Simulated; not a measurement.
# The cost of calculations on Al4C3

The system is a crystal of composition Al4C3. A relaxation of cell and atoms at the r²SCAN+rVV10 level (7 atoms, 6×6×6 k mesh) took 11 s, on 4 threads of an Arm Neoverse V1. Every run below took under a minute.

Starting cell: 7 atoms, space group P6/mmm, edges of 4.331, 4.331 and 4.724 Å, angles of 90°, 90° and 120°, 10.96 Å³ per atom. Relaxation of cell and atoms, computed with an electronic-structure code. Further output: fields on a grid. Settings: plane waves to 500 eV with PAW; a 6×6×6 k mesh; no spin polarisation. r²SCAN+rVV10 took 11 s on 4 threads of an Arm Neoverse V1. Result: relaxed volume 10.88 Å³/atom, no gap.

Starting cell: 7 atoms, space group P6/mmm, edges of 4.597, 4.597 and 5.879 Å, angles of 90°, 90° and 120°, 15.37 Å³ per atom. Relaxation of cell and atoms, run with an electronic-structure code. Settings: plane waves to 420 eV with PAW; a 4×4×3 k mesh; no spin polarisation. PBE took 34 s on 1 thread of an Intel Xeon at 2.7 GHz. Result: relaxed volume 23.56 Å³/atom, no gap.

The r²SCAN+rVV10 run was launched with `dft run input.yaml --threads 4 --pin off --max-ram 4608MiB --backend cpu --events-out ev --progress --plain --runs-dir out`.

Times are wall-clock times, each measured once on a host shared with other jobs, which makes it rough. The program was a development build of December 2026, and later builds may differ in speed. The results hold for the settings shown, and need not be converged.
